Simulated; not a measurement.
# Timings for BSiNH4: PBE, CCSD(T) and more

BSiNH4 (SMILES N=B[SiH3]) has 7 atoms, and is taken here as neutral and with spin multiplicity 1. A run at the CCSD(T)/def2-TZVPP level (160 basis functions) finished in 8.0 s, on 2 threads of an Intel Xeon 6975P-C (Granite Rapids). Every run below took under ten seconds.

Neighbour distances: B–Si 1.98 Å, B–N 1.24 Å, Si–H 1.48 Å, N–H 0.99 Å. Single points, computed with an electronic-structure code. Settings: def2-TZVPP (160 functions). Each run used 2 threads of an Intel Xeon 6975P-C (Granite Rapids).

| Method | Energy (hartree) | Correlation energy (hartree) | HOMO–LUMO gap (eV) | Wall time | Notes |
| --- | --- | --- | --- | --- | --- |
| PBE-D4 | −371.27987 | – | – | 0.80 s |  |
| r²SCAN-D4 | −371.46233 | – | – | 1.2 s |  |
| B3LYP-D4 | −371.57933 | – | – | 1.1 s |  |
| PBE0-D4 | −371.31521 | – | 8.22 | 1.2 s |  |
| ωB97M-V | −371.47932 | – | – | 2.5 s |  |
| CCSD(T) | −370.91657 | −0.47625 | – | 8.0 s | 7 frozen orbitals |

With matching settings and hardware, ωB97M-V took about 2.0 times as long as r²SCAN-D4, and CCSD(T) about 6.4 times.

The CCSD(T) run was launched with `dft run in.yaml --threads 2 --pin off --events-out ev --progress --plain --max-ram 4352MiB`.

Each time is the wall time of a single run on a shared host, where other jobs can slow it. The times of the program are those of a development build of December 2026. Unless noted, its times include a search for a lower state from other starts. The results hold for the settings shown, and need not be converged.
